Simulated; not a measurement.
# GaNSeF2 at 2 levels of theory: results, times and hardware

GaNSeF2 (SMILES [F][Ga-3][F].[N+][Se+2]) has 5 atoms, and is taken here as neutral and with spin multiplicity 1. A run at the r²SCAN-D4/def2-SVP level (106 basis functions) needed 1.9 s, on 2 threads of an Arm Neoverse V2.

Neighbour distances: N–Se 1.53 Å, Ga–F 2.18 Å. No bond of normal length joins GaF2 and NSe, which come within 2.26 Å. Single points, run with an electronic-structure code. Each one ran with 2 threads of an Arm Neoverse V2.

| Method | Basis | Energy (hartree) | Wall time | Notes |
| --- | --- | --- | --- | --- |
| r²SCAN-D4 | def2-SVP (106 functions) | −4579.94574 | 1.9 s | no search from other starts |
| HF | STO-3G (51 functions) | −4523.92253 | 2.3 s |  |

No cost ratio is given, since the runs differ in settings.

The r²SCAN-D4/def2-SVP run was launched with `dft run input.yaml --threads 2 --pin off --max-ram 4350MiB --events-out events.jsonl --progress --plain --runs-dir runs`.

Times are wall-clock times, each measured once on a shared host, where other jobs can slow it. The program was a development build of December 2026, and later builds may differ in speed. Unless noted, its times include a search for a lower state from other starts. Results belong to these settings; their convergence is not shown here.
